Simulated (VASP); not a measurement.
What PBE and r²SCAN cost for CrTe2

The system is a crystal of composition CrTe2. A run at the r²SCAN+U level (3 atoms, 5×5×4 k mesh) finished in 4.2 min in VASP, with 1 MPI rank on an Intel Xeon Platinum 8375C (Ice Lake).

Cell: 3 atoms, space group C2/m, edges of 4.017, 4.017 and 4.830 Å, angles of 90°, 90° and 63°, 23.16 Å³ per atom. Single points with forces, stress and populations, run with VASP 6.6.1. Settings: spin-polarised.

Method    Basis                          k mesh  Gap (eV)  Pressure (GPa)  Largest force (eV/Å)  Net moment (μB)  Wall time  Hardware                                          Notes
PBE       PAW (Cr_sv_GW, Te_GW), 600 eV  6×6×5   none      7.8             1.507                 3.03             24 min     1 MPI rank, AMD EPYC 7571                         also bands on a path
r²SCAN+U  PAW (Cr_pv, Te), 550 eV        5×5×4   none      13.0            0.979                 3.62             4.2 min    1 MPI rank, Intel Xeon Platinum 8375C (Ice Lake)  U = 3 eV on Cr; also fields on a grid

No ratio is drawn from the two times, since the runs differ in hardware and settings. The forces show that the atoms are well away from equilibrium. The time of r²SCAN+U includes a first step with PBE, which took 83 s.

Each step of the r²SCAN+U run was launched with:
    mpirun -np 1 vasp_std > vasp.out

Each time is the wall time of a single run on a shared host, where other jobs can slow it. Results belong to these settings; their convergence is not shown here.
